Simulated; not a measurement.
# HfZrW4 at 3 levels of theory: results, times and hardware

The system is a crystal of composition HfZrW4. A run at the r²SCAN level (6 atoms, 8×8×8 k mesh) took 3.3 min, on 1 thread of an Arm Neoverse V2. Every run below took under five minutes.

Cell: 6 atoms, space group F-43m, edges of 5.400 Å, angles of 60°, 18.56 Å³ per atom. Single points with forces, stress, bands on a path, DOS, Bader charges and populations, computed with an electronic-structure code. Settings: an 8×8×8 k mesh; no spin polarisation. Each one ran with 1 thread of an Arm Neoverse V2.

| Method | Basis | Gap (eV) | Pressure (GPa) | Wall time | Notes |
| --- | --- | --- | --- | --- | --- |
| PBE | PAW, 420 eV | none | 0.0 | 2.1 min | also fields on a grid |
| PBEsol | PAW, 420 eV | none | −6.5 | 2.0 min |  |
| r²SCAN | PAW, 500 eV | none | −2.5 | 3.3 min | also fields on a grid |

No ratio to PBE is drawn for r²SCAN, since the runs differ in settings.

The r²SCAN run was launched with `dft run input.yaml --threads 1 --pin off --max-ram 2560MiB --backend cpu --events-out ev --progress --plain --runs-dir out`.

Times are wall-clock times, each measured once on a shared host, where other jobs can slow it. The times of the program are those of a development build of December 2026. The results hold for the settings shown, and need not be converged.
